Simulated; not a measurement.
BNH4 at 2 levels of theory: results, times and hardware

BNH4 has 6 atoms, and is taken here as neutral and with spin multiplicity 1. A geometry optimisation at the PBE0/def2-SVP level (48 basis functions) took 21 s, on 1 thread of an Intel Xeon Platinum 8488C (Sapphire Rapids). Every run below took under a minute.

Neighbour distances at the start: B–N 1.38 Å, N–H 1.01 to 1.02 Å, H–H 0.72 Å. No bond of normal length joins BNH2 and H2, which come within 2.39 Å. Geometry optimisation, computed with an electronic-structure code. Settings: def2-SVP (48 functions). PBE0 took 21 s on 1 thread of an Intel Xeon Platinum 8488C (Sapphire Rapids). Result: energy −81.73431 hartree, dipole 4.25 D.

Neighbour distances at the start: B–N 1.39 Å, N–H 1.02 to 1.03 Å, H–H 0.72 Å. No bond of normal length joins BNH2 and H2, which come within 2.39 Å. Geometry optimisation, computed with an electronic-structure code. Settings: def2-SVPD (72 functions). PBE-D4 took 18 s on 1 thread of an Arm Neoverse V2. Result: energy −81.73338 hartree, dipole 3.84 D.

The PBE0/def2-SVP run was launched with:
    dft run input.yaml --threads 1 --pin off --max-ram 2048MiB --backend cpu --events-out ev --progress --plain --runs-dir out

Each time is the wall time of a single run on a host shared with other jobs, which makes it rough. The times of the program are those of a development build of December 2026. Unless noted, its times include a search for a lower state from other starts. The results hold for the settings shown, and need not be converged.
